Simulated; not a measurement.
# Timings for C3H8Ca: r²SCAN, CCSD(T) and more

C3H8Ca has 12 atoms, and is taken here as neutral and with spin multiplicity 1. A run at the CCSD(T)/def2-SVP level (106 basis functions) needed 13 s, on 2 threads of an Arm Neoverse V1. Every run below took under a minute.

Neighbour distances: Ca–C 2.35 to 2.92 Å, C–C 1.54 Å, Ca–H 2.02 Å, C–H 1.11 to 1.13 Å. Single points, run with an electronic-structure code. Each one ran with 2 threads of an Arm Neoverse V1.
- PBE0 (def2-TZVPD, 219 functions; also forces): 9.0 s; energy −796.36996 hartree, HOMO–LUMO gap 3.30 eV, dipole 5.42 D
- MP2 (def2-TZVPP, 241 functions; 8 frozen orbitals): 6.6 s; energy −795.75195 hartree, correlation energy −0.76486 hartree
- CCSD(T) (def2-SVP, 106 functions; 8 frozen orbitals): 13 s; energy −795.42980 hartree, correlation energy −0.65525 hartree

No ratio to PBE0/def2-TZVPD is drawn for MP2/def2-TZVPP or CCSD(T)/def2-SVP, since the runs differ in settings.

Another geometry was used too. Neighbour distances: Ca–C 2.32 to 3.07 Å, C–C 1.53 Å, Ca–H 1.83 Å, C–H 1.10 Å. Single point, computed with an electronic-structure code. Settings: def2-SVP (106 functions); no search from other starts. r²SCAN-D4 took 2.7 s on 2 threads of an Arm Neoverse V1. Result: energy −796.36397 hartree.

The CCSD(T)/def2-SVP run was launched with `dft run input.yaml --threads 2 --pin off --max-ram 4350MiB --events-out events.jsonl --progress --plain --runs-dir runs`.

Times are wall-clock times, each measured once on a host shared with other jobs, which makes it rough. The times of the program are those of a development build of December 2026. Unless noted, its times include a search for a lower state from other starts. Results belong to these settings; their convergence is not shown here.
